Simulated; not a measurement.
# Timings for C24H8ClCoN8: PBE, PBE0 and more

C24H8ClCoN8 has 42 atoms, and is taken here with a charge of +1 and with spin multiplicity 2. A run at the PBE0-D4/def2-TZVP level (1122 basis functions) finished in 3.6 min, on one NVIDIA H100 GPU and 4 threads of an AMD EPYC 7R13 (Zen 3). Every run below took under five minutes.

Neighbour distances include: Co–Cl 2.17 Å, Co–N 1.98 Å, C–N 1.17 to 1.38 Å, C–C 1.37 to 1.44 Å. Single points, computed with an electronic-structure code. Settings: def2-TZVP (1122 functions); unrestricted; no search from other starts; density fitting. Each one ran with one NVIDIA H100 GPU and 4 threads of an AMD EPYC 7R13 (Zen 3).

| Method | Energy (hartree) | Wall time | Notes |
| --- | --- | --- | --- |
| PBE-D4 | −3198.71246 | 87 s | started from an earlier run |
| r²SCAN-D4 | −3199.89940 | 42 s | started from an earlier run |
| PBE0-D4 | −3198.70900 | 3.6 min |  |

No ratio to PBE-D4 is drawn for r²SCAN-D4 or PBE0-D4, because of different settings or a start from an earlier run. ⟨S²⟩ of the unrestricted determinant reaches 1.17, against 0.75 for a pure spin state.

The PBE0-D4 run was launched with `dft run in.yaml --threads 4 --pin off --events-out ev --progress --plain --max-ram 66560MiB --backend cuda --devices 0, --max-vram 37GiB`.

Times are wall-clock times, each measured once on a shared host, where other jobs can slow it. Other jobs may have used the GPU too. The program was a development build of December 2026, and later builds may differ in speed. The results hold for the settings shown, and need not be converged.
